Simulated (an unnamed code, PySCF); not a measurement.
# How long does PBE0 take for C3H5BrF2?

C3H5BrF2 (SMILES CC(F)C(F)Br) has 11 atoms, and is taken here as neutral and with spin multiplicity 1. An NMR calculation at the PBE0/pcSseg-1 level (151 basis functions) finished in 26 s in PySCF, on 1 thread of an Intel Xeon at 2.7 GHz.

Neighbour distances: C–Br 1.95 Å, C–F 1.35 to 1.37 Å, C–C 1.52 to 1.53 Å, C–H 1.09 to 1.10 Å. Single points, run with the unnamed code. Each one ran with 2 threads of an Intel Xeon at 2.7 GHz.

| Method | Basis | Energy (hartree) | Notes |
| --- | --- | --- | --- |
| r²SCAN-D4 | def2-SVP (127 functions) | −2890.44551 | no search from other starts |
| HF | STO-3G (48 functions) | −2855.87098 |  |

Another geometry was used too. Neighbour distances: C–Br 1.95 Å, C–F 1.35 to 1.38 Å, C–C 1.52 to 1.53 Å, C–H 1.09 to 1.10 Å. NMR calculation with field gradients, run with PySCF 2.14.0 (with in-house routines). Settings: pcSseg-1 (151 functions); density fitting. PBE0 took 26 s on 1 thread of an Intel Xeon at 2.7 GHz. Result: mean C shielding 110.1 ppm, mean H shielding 28.45 ppm, HOMO–LUMO gap 8.11 eV.

The r²SCAN-D4/def2-SVP run was launched with `dft run input.yaml --threads 2 --pin off --max-ram 4350MiB --events-out events.jsonl --progress --plain --runs-dir runs`.

Times are wall-clock times, each measured once on a host shared with other jobs, which makes it rough. The results hold for the settings shown, and need not be converged.
